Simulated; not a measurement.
# CaPb at 2 levels of theory: results, times and hardware

The system is a crystal of composition CaPb. A relaxation of cell and atoms at the r²SCAN level (6 atoms, 3×3×4 k mesh) finished in 65 s, on 1 thread of a virtual AMD Turin (Zen 5).

Starting cell: 6 atoms, space group P6/mmm, edges of 6.276, 6.276 and 5.063 Å, angles of 90°, 90° and 120°, 28.78 Å³ per atom. Relaxations of cell and atoms, run with an electronic-structure code. Settings: a 3×3×4 k mesh; no spin polarisation.

| Method | Basis | Relaxed volume (Å³/atom) | Gap (eV) | Wall time | Hardware |
| --- | --- | --- | --- | --- | --- |
| PBE | PAW, 420 eV | 36.94 | none | 22 s | 1 thread, Intel Xeon Platinum 8375C (Ice Lake) |
| r²SCAN | PAW, 500 eV | 36.17 | none | 65 s | 1 thread, virtual AMD Turin (Zen 5) |

No cost ratio is given, since the runs differ in hardware and settings.

The r²SCAN run was launched with `dft run input.yaml --threads 1 --pin off --max-ram 3072MiB --backend cpu --events-out ev --progress --plain --runs-dir out`.

Each time is the wall time of a single run on a shared host, where other jobs can slow it. The times of the program are those of a development build of December 2026. The results hold for the settings shown, and need not be converged.
